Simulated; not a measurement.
# How long does r²SCAN take for W30P?

The system is a supercell of composition W30P. A run at the r²SCAN level (31 atoms, 2×2×2 k mesh) needed 21 s, on 8 threads of an Intel Xeon Platinum 8375C (Ice Lake). Every run below took under five minutes.

Cell: 31 atoms, edges of 9.006 Å, angles of 60°, 16.66 Å³ per atom. Single points with forces, computed with an electronic-structure code. Settings: no spin polarisation. Hardware for each run: 8 threads of an Intel Xeon Platinum 8375C (Ice Lake).

| Method | Basis | k mesh | Gap (eV) | Largest force (eV/Å) | Wall time |
| --- | --- | --- | --- | --- | --- |
| PBE | PAW (an earlier set), 420 eV | 4×4×4 | none | 0.212 | 68 s |
| r²SCAN | PAW (an earlier set), 500 eV | 2×2×2 | none | 0.119 | 21 s |

No cost ratio is given, since the runs differ in settings.

The r²SCAN run was launched with `dft run input.yaml --threads 8 --pin off --max-ram 18841MiB --backend cpu --events-out ev --progress --plain --runs-dir out`.

Times are wall-clock times, each measured once on a shared host, where other jobs can slow it. The times of the program are those of a development build of December 2026. The results hold for the settings shown, and need not be converged.
